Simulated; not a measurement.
What PBE and B2PLYP cost for C6H6N

C6H6N (SMILES [CH2]c1cccnc1) has 13 atoms, and is taken here as neutral and with spin multiplicity 2. A run at the B2PLYP/def2-TZVPP level took 31 s, on 4 threads of an Intel Xeon at 2.5 GHz (Skylake/Cascade Lake). Every run below took under a minute.

Neighbour distances: C–N 1.32 to 1.33 Å, C–C 1.38 to 1.42 Å, C–H 1.08 to 1.09 Å. Single points, computed with an electronic-structure code. Settings: def2-TZVPP; unrestricted. Each one ran with 4 threads of an Intel Xeon at 2.5 GHz (Skylake/Cascade Lake).

Method     Energy (hartree)  Wall time  Notes
LDA        −284.46433        8.5 s
PBE-D4     −286.69948        11 s
r²SCAN-D4  −286.89497        22 s
B3LYP-D4   −287.08172        20 s
PBE0-D4    −286.72146        18 s
ωB97M-V    −286.93649        47 s
B2PLYP     −286.80194        31 s       7 frozen orbitals

No ratio to PBE-D4 is drawn for the higher levels, because of searches for a lower state.

The B2PLYP run was launched with:
    dft run input.yaml --threads 4 --pin off --max-ram 10240MiB --backend cpu --events-out ev --progress --plain --runs-dir out

Each time is the wall time of a single run on a shared host, where other jobs can slow it. The times of the program are those of a development build of December 2026. Unless noted, its times include a search for a lower state from other starts. Results belong to these settings; their convergence is not shown here.
